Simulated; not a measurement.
# What PBE and HSE06 cost for Al24NH3O36

The system is a slab of composition Al24NH3O36. A run at the HSE06-D3(BJ) level (64 atoms, 1×1×1 k mesh) took 9.7 s, on one NVIDIA H100 GPU and 4 threads of an AMD EPYC 7R13 (Zen 3). Every run below took under a minute.

Cell: 64 atoms, edges of 9.518, 9.518 and 21.506 Å, angles of 90°, 90° and 120°. Single points, computed with an electronic-structure code. Settings: a 1×1×1 k mesh; no spin polarisation. Each one ran with one NVIDIA H100 GPU and 4 threads of an AMD EPYC 7R13 (Zen 3).

| Method | Basis | Gap (eV) | Largest force (eV/Å) | Wall time | Notes |
| --- | --- | --- | --- | --- | --- |
| PBE-D3(BJ) | PAW, 420 eV | 0.46 | 6.619 | 2.5 s | also forces |
| RPBE | PAW, 420 eV | 0.44 | 6.301 | 2.2 s | also forces |
| r²SCAN+rVV10 | PAW, 500 eV | 0.76 | 7.297 | 10 s | also forces |
| HSE06-D3(BJ) | PAW, 420 eV | 1.59 | – | 9.7 s |  |

No ratio to PBE-D3(BJ) is drawn for r²SCAN+rVV10 or HSE06-D3(BJ), since the runs differ in settings. The gap is 1.13 eV wider with HSE06-D3(BJ) than with PBE-D3(BJ). The forces show that the atoms are well away from equilibrium.

Each time is the wall time of a single run on a shared host, where other jobs can slow it. Other jobs may have used the GPU too. The times of the program are those of a development build of December 2026. Gaps lie between the cell's highest filled and lowest empty level on the k mesh. The 1×1×1 mesh is coarse, and a denser one would cost more. The results hold for the settings shown, and need not be converged.
